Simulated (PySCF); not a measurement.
# How long does HSE06 take for C6H11?

C6H11 (SMILES C=C(C)C[CH]C) has 17 atoms, and is taken here as neutral and with spin multiplicity 2. A run at the HSE06/def2-TZVP level (252 basis functions) finished in 29 s in PySCF, on 1 thread of an AMD EPYC 9R45 (Zen 5). Every run below took under a minute.

Neighbour distances: C–C 1.32 to 1.52 Å, C–H 1.08 to 1.10 Å. Single points, run with PySCF 2.14.0 (with in-house routines). Settings: def2-TZVP (252 functions); unrestricted; density fitting. Each run used 1 thread of an AMD EPYC 9R45 (Zen 5).

| Method | Energy (hartree) | Dipole (D) | Wall time |
| --- | --- | --- | --- |
| HSE06 | −234.99115 | 0.63 | 29 s |
| M06-2X | −235.14269 | 0.59 | 43 s |

No ratio is drawn from the two times, since the runs differ in settings.

Times are wall-clock times, each measured once on a host shared with other jobs, which makes it rough. Results belong to these settings; their convergence is not shown here.
